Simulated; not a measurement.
# WN2H4O2 at 11 levels of theory: results, times and hardware

WN2H4O2 (SMILES [NH]=[W](=[NH])([OH])[OH]) has 9 atoms, and is taken here as neutral and with spin multiplicity 1. A run at the CCSD(T)/def2-TZVPP level (236 basis functions) finished in 3.4 min, on 4 threads of an Arm Neoverse V2. Every run below took under five minutes.

Neighbour distances: W–O 1.90 Å, W–N 1.75 Å, O–H 0.96 Å, N–H 1.01 Å. Single points, run with an electronic-structure code. Settings: core potential. Hardware for each run: 4 threads of an Arm Neoverse V2.

| Method | Basis | Energy (hartree) | Correlation energy (hartree) | HOMO–LUMO gap (eV) | Dipole (D) | Wall time | Notes |
| --- | --- | --- | --- | --- | --- | --- | --- |
| BLYP-D4 | def2-TZVPP (236 functions) | −329.69107 | – | 4.74 | – | 1.9 s |  |
| revPBE-D4 | def2-TZVPP (236 functions) | −329.74478 | – | 4.80 | – | 1.8 s |  |
| B97M-V | def2-TZVPP (236 functions) | −329.65549 | – | 5.30 | – | 7.5 s |  |
| r²SCAN-D4 | def2-TZVPP (236 functions) | −329.63713 | – | 5.19 | 0.78 | 3.8 s | also forces |
| BHLYP-D4 | def2-TZVPP (236 functions) | −329.43262 | – | 9.13 | – | 2.6 s |  |
| HSE06-D4 | def2-TZVPP (236 functions) | −329.41224 | – | 6.18 | – | 2.4 s |  |
| PBE0-D4 | def2-TZVPP (236 functions) | −329.42495 | – | 6.97 | – | 2.2 s |  |
| PBE-QIDH | def2-TZVPP (236 functions) | −329.28567 | – | – | – | 4.8 s | 4 frozen orbitals |
| MP2 | def2-QZVPP (429 functions) | −329.12180 | −1.54657 | – | – | 14 s | 4 frozen orbitals |
| RPA@PBE | def2-TZVPP (236 functions) | −329.52444 | −2.04466 | – | – | 5.5 s | 4 frozen orbitals |
| CCSD(T) | def2-TZVPP (236 functions) | −329.00444 | −1.44260 | – | – | 3.4 min | 4 frozen orbitals |

At the same numerical settings on the same kind of machine, PBE-QIDH/def2-TZVPP took about 2.5 times as long as BLYP-D4/def2-TZVPP, RPA@PBE/def2-TZVPP about 2.9 times and CCSD(T)/def2-TZVPP about 110 times. No ratio to BLYP-D4/def2-TZVPP is drawn for r²SCAN-D4/def2-TZVPP or MP2/def2-QZVPP, since the runs differ in settings.

The CCSD(T)/def2-TZVPP run was launched with `dft run in.yaml --threads 4 --pin off --events-out ev --progress --plain --max-ram 10444MiB`.

Each time is the wall time of a single run on a shared host, where other jobs can slow it. The times of the program are those of a development build of December 2026. Unless noted, its times include a search for a lower state from other starts. Results belong to these settings; their convergence is not shown here.
